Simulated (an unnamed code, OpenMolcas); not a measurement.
# C2H4O2Si at 11 levels of theory: results, times and hardware

C2H4O2Si has 9 atoms, and is taken here with a charge of +1 and with spin multiplicity 2. A run at the CCSD(T)/cc-pVDZ level (94 basis functions) finished in 1.9 min in the unnamed code, on 1 thread of an Arm Neoverse V2.

Neighbour distances include: Si–O 1.68 Å, Si–C 2.13 Å, C–O 1.38 Å, C–C 1.32 Å. Single points, computed with the unnamed code. Settings: cc-pVDZ (94 functions); unrestricted. Each run used 1 thread of an Arm Neoverse V2.

| Method | Energy (hartree) | Correlation energy (hartree) | Wall time | Notes |
| --- | --- | --- | --- | --- |
| BLYP | −518.19393 | – | 12 s |  |
| PBE | −517.84680 | – | 12 s |  |
| r²SCAN | −518.11204 | – | 32 s |  |
| HF | −516.45717 | – | 4.5 s |  |
| B3LYP | −518.26777 | – | 17 s |  |
| PBE0 | −517.87800 | – | 17 s |  |
| ωB97M-V | −518.15571 | – | 2.2 min |  |
| B2PLYP | −517.91357 | – | 25 s | 9 frozen orbitals |
| MP2 | −517.13670 | −0.67953 | 5.1 s | 9 frozen orbitals |
| RPA@PBE | −517.49097 | −1.09941 | 22 s | 9 frozen orbitals |
| CCSD(T) | −517.19719 | −0.74002 | 1.9 min | 9 frozen orbitals |

No ratio to PBE is drawn for the higher levels, because of different settings or searches for a lower state. MP2 gives 92 % of the correlation energy of CCSD(T).

The geometry is the same as above. Single points, run with OpenMolcas 26.06. Settings: cc-pVDZ (94 functions); unrestricted. Each run used 1 thread of an Intel Xeon 6975P-C (Granite Rapids).

| Method | Energy (hartree) |
| --- | --- |
| PBE | −517.84680 |
| r²SCAN | −518.11205 |
| HF | −516.45717 |
| PBE0 | −517.87800 |

The CCSD(T) run was launched with `dft run job.yaml --threads 1 --pin off --max-ram 3480MiB --events-out events.jsonl --progress --plain --runs-dir runs`.

Times are wall-clock times, each measured once on a host shared with other jobs, which makes it rough. The unnamed code was a development build of December 2026, and later builds may differ in speed. Unless noted, its times include a search for a lower state from other starts. Results belong to these settings; their convergence is not shown here.
